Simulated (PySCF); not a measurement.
# C5H8BNO2: results and run times by method

C5H8BNO2 (SMILES COB(C=CC#N)OC) has 17 atoms, and is taken here as neutral and with spin multiplicity 1. An NMR calculation at the PBE0/pcSseg-1 level (193 basis functions) needed 34 s in PySCF, on 1 thread of an Intel Xeon Platinum 8488C (Sapphire Rapids). Every run below took under a minute.

Neighbour distances include: C–O 1.41 Å, B–O 1.35 to 1.36 Å, C–N 1.15 Å, C–C 1.34 to 1.41 Å. NMR calculations, run with PySCF 2.14.0 (with in-house routines). Settings: pcSseg-1 (193 functions); density fitting. Hardware for each run: 1 thread of an Intel Xeon Platinum 8488C (Sapphire Rapids).

| Method | Mean C shielding (ppm) | Mean H shielding (ppm) | HOMO–LUMO gap (eV) | Wall time | Notes |
| --- | --- | --- | --- | --- | --- |
| OLYP | 85.4 | 27.07 | 4.04 | 58 s |  |
| PBE0 | 84.8 | 27.05 | 6.05 | 34 s | also field gradients |

No ratio is drawn from the two times, since the runs differ in settings.

Times are wall-clock times, each measured once on a shared host, where other jobs can slow it. Results belong to these settings; their convergence is not shown here.
